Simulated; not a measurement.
# What r²SCAN and CCSD(T) cost for C5H4Cl2O2

C5H4Cl2O2 (SMILES O=C1OCC=C1C(Cl)Cl) has 13 atoms, and is taken here as neutral and with spin multiplicity 1. A run at the CCSD(T)/def2-SVP level (154 basis functions) finished in 46 s, on 4 threads of an Arm Neoverse V2. Every run below took under a minute.

Neighbour distances: C–Cl 1.79 to 1.81 Å, C–O 1.20 to 1.42 Å, C–C 1.34 to 1.50 Å, C–H 1.09 to 1.10 Å. Single points, computed with an electronic-structure code. Each run used 4 threads of an Arm Neoverse V2.

| Method | Basis | Energy (hartree) | Correlation energy (hartree) | Wall time | Notes |
| --- | --- | --- | --- | --- | --- |
| MP2 | def2-TZVPP (357 functions) | −1262.16315 | −1.62480 | 12 s | 17 frozen orbitals |
| CCSD(T) | def2-SVP (154 functions) | −1261.20216 | −1.37915 | 46 s | 17 frozen orbitals |

No ratio is drawn from the two times, since the runs differ in settings.

Another geometry was used too. Neighbour distances: C–Cl 1.78 Å, C–O 1.19 to 1.41 Å, C–C 1.33 to 1.50 Å, C–H 1.07 to 1.10 Å. Single point, computed with an electronic-structure code. Settings: def2-SVP (154 functions); no search from other starts. r²SCAN-D4 took 2.0 s on 4 threads of an Arm Neoverse V2. Result: energy −1262.99065 hartree.

The CCSD(T)/def2-SVP run was launched with `dft run input.yaml --threads 4 --pin off --max-ram 7830MiB --events-out events.jsonl --progress --plain --runs-dir runs`.

Times are wall-clock times, each measured once on a host shared with other jobs, which makes it rough. The program was a development build of December 2026, and later builds may differ in speed. Unless noted, its times include a search for a lower state from other starts. Results belong to these settings; their convergence is not shown here.
